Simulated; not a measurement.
# How long does CCSD(T) take for Ti2S6?

Ti2S6 has 8 atoms, and is taken here as neutral and with spin multiplicity 1. A run at the CCSD(T)/def2-SVP level (170 basis functions) finished in 59 s, on 4 threads of an Arm Neoverse V2, building on an earlier run. Every run below took under five minutes.

Neighbour distances: Ti–Ti 2.81 Å, Ti–S 2.03 to 2.46 Å, S–S 2.12 Å. Single points, computed with an electronic-structure code. Settings: no search from other starts. Hardware for each run: 4 threads of an Arm Neoverse V2.

| Method | Basis | Energy (hartree) | Correlation energy (hartree) | HOMO–LUMO gap (eV) | Dipole (D) | Wall time | Notes |
| --- | --- | --- | --- | --- | --- | --- | --- |
| PBE-D4 | def2-TZVP (312 functions) | −4087.09429 | – | 2.24 | 0.02 | 7.5 s | started from an earlier run; also forces |
| r²SCAN-D4 | def2-TZVP (312 functions) | −4088.30460 | – | 2.55 | – | 17 s | started from an earlier run |
| HF | 6-31G (132 functions) | −4081.75549 | – | 9.16 | – | 2.8 s |  |
| BHLYP-D4 | def2-TZVP (312 functions) | −4088.37063 | – | 5.73 | – | 17 s | started from an earlier run |
| PBE0-D4 | def2-TZVP (312 functions) | −4087.26511 | – | 3.97 | – | 19 s | started from an earlier run |
| ωB97M-V | def2-TZVP (312 functions) | −4088.23271 | – | 7.88 | – | 36 s | started from an earlier run |
| MP2 | def2-TZVP (312 functions) | −4084.18735 | −1.90612 | – | – | 14 s | 40 frozen orbitals; started from an earlier run |
| CCSD(T) | def2-SVP (170 functions) | −4082.78888 | −1.57139 | – | – | 59 s | 40 frozen orbitals; started from an earlier run |

No ratio to PBE-D4/def2-TZVP is drawn for the higher levels, since the runs differ in settings.

The CCSD(T)/def2-SVP run was launched with `dft run in.yaml --threads 4 --pin off --events-out ev --progress --plain --max-ram 6963MiB`.

Times are wall-clock times, each measured once on a host shared with other jobs, which makes it rough. The times of the program are those of a development build of December 2026. The results hold for the settings shown, and need not be converged.
